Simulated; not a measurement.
C2H4FInO: results and run times by method

C2H4FInO (SMILES C=C[O][InH][F]) has 9 atoms, and is taken here as neutral and with spin multiplicity 1. A run at the CCSD(T)/def2-TZVPP level (230 basis functions) took 99 s, on 4 threads of an Intel Xeon Platinum 8488C (Sapphire Rapids). Every run below took under five minutes.

Neighbour distances include: In–F 1.95 Å, In–O 1.98 Å, C–O 1.35 Å, C–C 1.33 Å. Single points, run with an electronic-structure code. Settings: core potential. Each one ran with 4 threads of an Intel Xeon Platinum 8488C (Sapphire Rapids).

Method     Basis                       Energy (hartree)  Correlation energy (hartree)  HOMO–LUMO gap (eV)  Dipole (D)  Wall time  Notes
BLYP-D4    def2-TZVPP (230 functions)  −443.85767        –                             2.74                –           1.6 s
revPBE-D4  def2-TZVPP (230 functions)  −443.92492        –                             2.90                –           1.4 s
B97M-V     def2-TZVPP (230 functions)  −443.88436        –                             3.16                –           4.6 s
r²SCAN     def2-TZVPP (230 functions)  −443.88340        –                             –                   2.64        2.7 s      also forces
HSE06-D4   def2-TZVPP (230 functions)  −443.65293        –                             4.07                –           2.1 s
PBE0-D4    def2-TZVPP (230 functions)  −443.66654        –                             4.82                –           1.8 s
ωB97X-V    def2-TZVPP (230 functions)  −443.83254        –                             8.92                –           4.5 s
B2PLYP     def2-TZVPP (230 functions)  −443.55201        –                             –                   –           3.8 s      8 frozen orbitals
MP2        def2-QZVPP (430 functions)  −443.05310        −1.34817                      –                   –           12 s       8 frozen orbitals
RPA@PBE    def2-TZVPP (230 functions)  −443.28303        −1.67165                      –                   –           4.9 s      8 frozen orbitals
CCSD(T)    def2-TZVPP (230 functions)  −442.83885        −1.14798                      –                   –           99 s       8 frozen orbitals

On like hardware and at like settings, B2PLYP/def2-TZVPP took about 2.4 times as long as BLYP-D4/def2-TZVPP, RPA@PBE/def2-TZVPP about 3.1 times and CCSD(T)/def2-TZVPP about 64 times. No ratio to BLYP-D4/def2-TZVPP is drawn for r²SCAN/def2-TZVPP or MP2/def2-QZVPP, since the runs differ in settings.

The CCSD(T)/def2-TZVPP run was launched with:
    dft run in.yaml --threads 4 --pin off --events-out ev --progress --plain --max-ram 10444MiB

Times are wall-clock times, each measured once on a shared host, where other jobs can slow it. The program was a development build of December 2026, and later builds may differ in speed. Unless noted, its times include a search for a lower state from other starts. The results hold for the settings shown, and need not be converged.
